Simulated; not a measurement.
# The cost of calculations on AlBH4Te

AlBH4Te has 7 atoms, and is taken here as neutral and with spin multiplicity 1. A run at the CCSD(T)/def2-TZVPP level (179 basis functions) finished in 49 s, on 2 threads of an Intel Xeon Platinum 8259CL (Cascade Lake). Every run below took under a minute.

Neighbour distances include: Al–Te 3.22 Å, B–Te 2.12 Å, Al–B 1.94 Å, Te–H 1.70 Å. Single points, computed with an electronic-structure code. Settings: def2-TZVPP (179 functions); core potential. Each one ran with 2 threads of an Intel Xeon Platinum 8259CL (Cascade Lake).

| Method | Energy (hartree) | Correlation energy (hartree) | HOMO–LUMO gap (eV) | Wall time | Notes |
| --- | --- | --- | --- | --- | --- |
| PBE-D4 | −537.42288 | – | – | 3.0 s |  |
| r²SCAN-D4 | −537.66314 | – | – | 4.7 s |  |
| B3LYP-D4 | −537.73222 | – | – | 3.7 s |  |
| PBE0-D4 | −537.46579 | – | 2.99 | 3.9 s |  |
| ωB97M-V | −537.52415 | – | – | 12 s |  |
| CCSD(T) | −536.51023 | −0.70754 | – | 49 s | 10 frozen orbitals |

With matching settings and hardware, r²SCAN-D4 took about 1.6 times as long as PBE-D4, ωB97M-V about 3.9 times and CCSD(T) about 17 times.

The CCSD(T) run was launched with `dft run in.yaml --threads 2 --pin off --events-out ev --progress --plain --max-ram 4352MiB`.

Times are wall-clock times, each measured once on a shared host, where other jobs can slow it. The times of the program are those of a development build of December 2026. Unless noted, its times include a search for a lower state from other starts. The results hold for the settings shown, and need not be converged.
